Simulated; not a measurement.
# What HF and r²SCAN cost for CH7GaN2O

CH7GaN2O (SMILES NC[NH][GaH][OH]) has 12 atoms, and is taken here as neutral and with spin multiplicity 1. A run at the r²SCAN-D4/def2-SVP level (123 basis functions) finished in 2.7 s, on 2 threads of an Arm Neoverse V1. Every run below took under ten seconds.

Neighbour distances include: Ga–O 1.70 Å, Ga–N 1.85 Å, C–N 1.45 to 1.46 Å, Ga–H 1.52 Å. Single points, computed with an electronic-structure code. Hardware for each run: 2 threads of an Arm Neoverse V1.
- r²SCAN-D4 (def2-SVP, 123 functions; no search from other starts): 2.7 s; energy −2151.37256 hartree, HOMO–LUMO gap 4.73 eV
- HF (STO-3G, 45 functions): 0.30 s; energy −2123.69525 hartree

No cost ratio is given, since the runs differ in settings.

The r²SCAN-D4/def2-SVP run was launched with `dft run input.yaml --threads 2 --pin off --max-ram 5220MiB --events-out events.jsonl --progress --plain --runs-dir runs`.

Times are wall-clock times, each measured once on a host shared with other jobs, which makes it rough. The times of the program are those of a development build of December 2026. Unless noted, its times include a search for a lower state from other starts. Results belong to these settings; their convergence is not shown here.
